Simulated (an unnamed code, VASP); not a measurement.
LaTlSe2: results and run times by method

The system is a crystal of composition LaTlSe2. A relaxation of cell and atoms at the r²SCAN+rVV10 level (8 atoms, 6×6×2 k mesh) took 3.4 min in the unnamed code, on 4 threads of an Arm Neoverse V1.

Starting cell: 8 atoms, space group P4/nmm, edges of 4.332, 4.332 and 12.649 Å, angles of 90°, 29.67 Å³ per atom. Relaxation of cell and atoms, run with the unnamed code. Settings: plane waves to 500 eV with PAW; a 6×6×2 k mesh; no spin polarisation. r²SCAN+rVV10 took 3.4 min on 4 threads of an Arm Neoverse V1. Result: relaxed volume 31.58 Å³/atom, no gap.

The cell is the same as at the start above. Single point with forces and stress, computed with VASP 6.6.1. Settings: plane waves to 520 eV with PAW (La, Se, Tl_d); a 6×6×2 k mesh; no spin polarisation. PBEsol result: no gap, pressure 0.0 GPa.

The r²SCAN+rVV10 run was launched with:
    dft run input.yaml --threads 4 --pin off --max-ram 4608MiB --backend cpu --events-out ev --progress --plain --runs-dir out

Times are wall-clock times, each measured once on a shared host, where other jobs can slow it. The times of the unnamed code are those of a development build of December 2026. The results hold for the settings shown, and need not be converged.
